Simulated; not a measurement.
# Cd17Si16P31: results and run times by method

The system is a supercell of composition Cd17Si16P31. A run at the HSE06 level (64 atoms, 1×1×1 shifted k mesh) needed 42 s, on one NVIDIA GB200 GPU and 8 threads of an Arm Neoverse V2. Every run below took under a minute.

Cell: 64 atoms, edges of 11.289, 11.289 and 10.501 Å, angles of 90°, 20.91 Å³ per atom. Single point with forces, populations and analysis of states, computed with an electronic-structure code. Settings: plane waves to 420 eV with PAW; a 1×1×1 shifted k mesh; spin-polarised; symmetry off. HSE06 took 42 s on one NVIDIA GB200 GPU and 8 threads of an Arm Neoverse V2. Result: largest force 0.271 eV/Å.

At one k point in this cell, the results of HSE06 may be off.

Starting cell: 64 atoms, edges of 11.289, 11.289 and 10.501 Å, angles of 90°, 20.91 Å³ per atom. Its atoms' positions may differ from those above. Relaxation of the atoms, run with an electronic-structure code. Further output: populations. Settings: plane waves to 420 eV with PAW; a 1×1×1 shifted k mesh; spin-polarised; symmetry off. PBEsol took 5.8 s on one NVIDIA GB200 GPU and 8 threads of an Arm Neoverse V2. Result: gap 0.20 eV, net moment 1.00 μB.

The HSE06 run was launched with `dft run in.yaml --threads 8 --pin off --max-ram 118750MiB --runs-dir r --events-out ev --progress --plain --backend cuda --devices 0, --max-vram 170GiB`.

Each time is the wall time of a single run on a host shared with other jobs, which makes it rough. Other jobs may have used the GPU too. The program was a development build of December 2026, and later builds may differ in speed. With spin, its times can include a search for a lower state. Gaps lie between the cell's highest filled and lowest empty level on the k mesh. The results hold for the settings shown, and need not be converged.
